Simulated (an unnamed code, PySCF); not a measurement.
# The cost of calculations on C4H8B2O

C4H8B2O (SMILES B1C=CCOBC1) has 15 atoms, and is taken here as neutral and with spin multiplicity 1. An NMR calculation at the PBE0/pcSseg-1 level (159 basis functions) finished in PySCF, on 1 thread of an Arm Neoverse V1.

Neighbour distances include: C–O 1.41 Å, B–O 1.33 Å, C–C 1.34 to 1.50 Å, B–C 1.55 to 1.60 Å. Single points, computed with the unnamed code. Hardware for each run: 4 threads of an Arm Neoverse V1.
- r²SCAN-D4 (def2-SVP, 138 functions; no search from other starts): 2.4 s; energy −281.80257 hartree
- HF (STO-3G, 43 functions): 0.18 s; energy −276.91498 hartree

No cost ratio is given, since the runs differ in settings.

Neighbour distances include: C–O 1.41 Å, B–O 1.33 Å, C–C 1.34 to 1.50 Å, B–C 1.55 to 1.60 Å. NMR calculation with field gradients, run with PySCF 2.14.0 (with in-house routines). Settings: pcSseg-1 (159 functions); density fitting; PBE0. Result: mean C shielding 81.6 ppm, mean H shielding 26.41 ppm, HOMO–LUMO gap 5.98 eV.

The r²SCAN-D4/def2-SVP run was launched with `dft run input.yaml --threads 4 --pin off --max-ram 7830MiB --events-out events.jsonl --progress --plain --runs-dir runs`.

Each time is the wall time of a single run on a shared host, where other jobs can slow it. The unnamed code was a development build of December 2026, and later builds may differ in speed. Unless noted, its times include a search for a lower state from other starts. The results hold for the settings shown, and need not be converged.
